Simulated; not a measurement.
# The cost of calculations on Ti3F2

Ti3F2 has 5 atoms, and is taken here as neutral and with spin multiplicity 5, which need not be its ground state. A run at the PBE0-D4/def2-TZVP level (197 basis functions) took 40 s, on 4 threads of an Arm Neoverse V1, building on an earlier run. Every run below took under five minutes.

Neighbour distances: Ti–Ti 2.06 to 2.75 Å, Ti–F 1.80 to 1.81 Å. Single points, computed with an electronic-structure code. Settings: unrestricted; no search from other starts. Each run used 4 threads of an Arm Neoverse V1.

| Method | Basis | Energy (hartree) | Wall time | Notes |
| --- | --- | --- | --- | --- |
| PBE-D4 | def2-TZVP (197 functions) | −2747.32433 | 21 s | started from an earlier run |
| r²SCAN-D4 | def2-TZVP (197 functions) | −2747.97276 | 62 s | started from an earlier run |
| HF | STO-3G (64 functions) | −2715.21341 | 1.4 s |  |
| PBE0-D4 | def2-TZVP (197 functions) | −2747.32262 | 40 s | started from an earlier run |
| r²SCAN0-D4 | def2-TZVP (197 functions) | −2747.82759 | 1.8 min | started from an earlier run |
| ωB97X-V | def2-TZVP (197 functions) | −2747.63274 | 1.9 min | started from an earlier run |

No ratio to PBE-D4/def2-TZVP is drawn for the higher levels, because of a start from an earlier run. ⟨S²⟩ of the unrestricted determinant reaches 6.83, against 6.00 for a pure spin state.

The PBE0-D4/def2-TZVP run was launched with `dft run in.yaml --threads 4 --pin off --events-out ev --progress --plain --max-ram 4787MiB`.

Each time is the wall time of a single run on a host shared with other jobs, which makes it rough. The program was a development build of December 2026, and later builds may differ in speed. The results hold for the settings shown, and need not be converged.
